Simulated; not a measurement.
# How long does r²SCAN take for SrTa2O5?

The system is a crystal of composition SrTa2O5. A run at the r²SCAN level (16 atoms, 10×10×4 k mesh) needed 4.5 min, on 1 thread of an Arm Neoverse V1. Every run below took under five minutes.

Starting cell: 16 atoms, space group Cmcm, edges of 5.507, 5.507 and 10.400 Å, angles of 90°, 90° and 138.5°, 13.06 Å³ per atom. Relaxation of cell and atoms, run with an electronic-structure code. Settings: plane waves to 420 eV with PAW; a 3×3×2 k mesh; no spin polarisation. PBE took 2.4 min on 1 thread of an Arm Neoverse V1. Result: relaxed volume 14.63 Å³/atom, gap 0.24 eV.

Another cell: 16 atoms, space group Cmcm, edges of 5.781, 5.781 and 11.183 Å, angles of 90°, 90° and 141.1°, 14.66 Å³ per atom. Single point with forces and stress, run with an electronic-structure code. Settings: plane waves to 500 eV with PAW; a 10×10×4 k mesh; no spin polarisation. r²SCAN took 4.5 min on 1 thread of an Arm Neoverse V1. Result: gap 0.13 eV, pressure −3.7 GPa, largest force 0.259 eV/Å.

The r²SCAN run was launched with `dft run input.yaml --threads 1 --pin off --max-ram 2560MiB --backend cpu --events-out ev --progress --plain --runs-dir out`.

Times are wall-clock times, each measured once on a shared host, where other jobs can slow it. The program was a development build of December 2026, and later builds may differ in speed. Gaps are read on the k mesh, which can miss the band edges. Results belong to these settings; their convergence is not shown here.
